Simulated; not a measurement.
# BaY3Sb2: results and run times by method

The system is a periodic cell of composition BaY3Sb2. A run at the r²SCAN level (6 atoms, 8×8×4 k mesh) took 54 s, on 1 thread of an Intel Xeon Platinum 8559C (Emerald Rapids).

Starting cell: 6 atoms, space group P-1, edges of 3.886, 6.843 and 7.437 Å, angles of 93°, 98.3° and 91.7°, 32.55 Å³ per atom. Relaxation of cell and atoms, run with an electronic-structure code. Settings: plane waves to 420 eV with PAW; a 4×3×2 k mesh; no spin polarisation. PBE took 2.0 min on 1 thread of an Intel Xeon Platinum 8559C (Emerald Rapids). Result: relaxed volume 35.71 Å³/atom, no gap.

Another cell: 6 atoms, space group C2/m, edges of 6.107, 6.107 and 8.285 Å, angles of 92.7°, 92.7° and 43.3°, 35.28 Å³ per atom. Single point with forces and stress, computed with an electronic-structure code. Settings: plane waves to 500 eV with PAW; an 8×8×4 k mesh; no spin polarisation. r²SCAN took 54 s on 1 thread of an Intel Xeon Platinum 8559C (Emerald Rapids). Result: no gap, pressure 0.1 GPa, largest force 0.085 eV/Å.

The r²SCAN run was launched with `dft run input.yaml --threads 1 --pin off --max-ram 2560MiB --backend cpu --events-out ev --progress --plain --runs-dir out`.

Each time is the wall time of a single run on a host shared with other jobs, which makes it rough. The times of the program are those of a development build of December 2026. Results belong to these settings; their convergence is not shown here.
